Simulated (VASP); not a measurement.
# What LDA and r²SCAN cost for PrRh3C

The system is a crystal of composition PrRh3C. A run at the r²SCAN level (5 atoms, 5×5×5 k mesh) took 16 min in VASP, with 1 MPI rank on an AMD EPYC 7R13 (Zen 3).

Cell: 5 atoms, space group Pm-3m, edges of 4.201 Å, angles of 90°, 14.82 Å³ per atom. Single point with populations and fields on a grid, run with VASP 6.6.1. Settings: plane waves to 800 eV with PAW (C, Pr, Rh_pv); a 5×5×5 k mesh; spin-polarised. r²SCAN took 16 min with 1 MPI rank on an AMD EPYC 7R13 (Zen 3). Result: no gap, pressure 0.5 GPa, net moment 1.93 μB.

The time of r²SCAN includes a first step with PBE, which took 4.2 min.

Another cell: 5 atoms, space group Pm-3m, edges of 4.221 Å, angles of 90°, 15.04 Å³ per atom. Single point with populations, computed with VASP 6.6.1. Settings: plane waves to 600 eV with PAW (C, Pr, Rh_pv); a 7×7×7 k mesh; spin-polarised. LDA took 3.1 min with 1 MPI rank on an AMD EPYC (Zen 5). Result: no gap, pressure −12.6 GPa.

Each step of the r²SCAN run was launched with `mpirun -np 1 vasp_std > vasp.out`.

Times are wall-clock times, each measured once on a shared host, where other jobs can slow it. Some runs may not have reached the lowest state. The results hold for the settings shown, and need not be converged.
